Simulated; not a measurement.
How long does r²SCAN take for Ti2CCl2?

The system is a crystal of composition Ti2CCl2. A relaxation of cell and atoms at the r²SCAN level (5 atoms, 15×15×4 k mesh) needed 3.0 min, on 1 thread of an Arm Neoverse V1. Every run below took under five minutes.

Starting cell: 5 atoms, space group P-3m1, edges of 3.234, 3.234 and 9.257 Å, angles of 90°, 90° and 120°, 16.77 Å³ per atom. Relaxations of cell and atoms, computed with an electronic-structure code. Settings: a 15×15×4 k mesh; no spin polarisation.

Method  Basis        Relaxed volume (Å³/atom)  Gap (eV)  Wall time  Hardware                         Notes
PBE     PAW, 420 eV  17.51                     none      4.4 min    1 thread, AMD EPYC 7R43 (Zen 3)  also fields on a grid
r²SCAN  PAW, 500 eV  16.04                     none      3.0 min    1 thread, Arm Neoverse V1

No cost ratio is given, since the runs differ in hardware and settings.

The r²SCAN run was launched with:
    dft run input.yaml --threads 1 --pin off --max-ram 2560MiB --backend cpu --events-out ev --progress --plain --runs-dir out

Each time is the wall time of a single run on a shared host, where other jobs can slow it. The times of the program are those of a development build of December 2026. The results hold for the settings shown, and need not be converged.
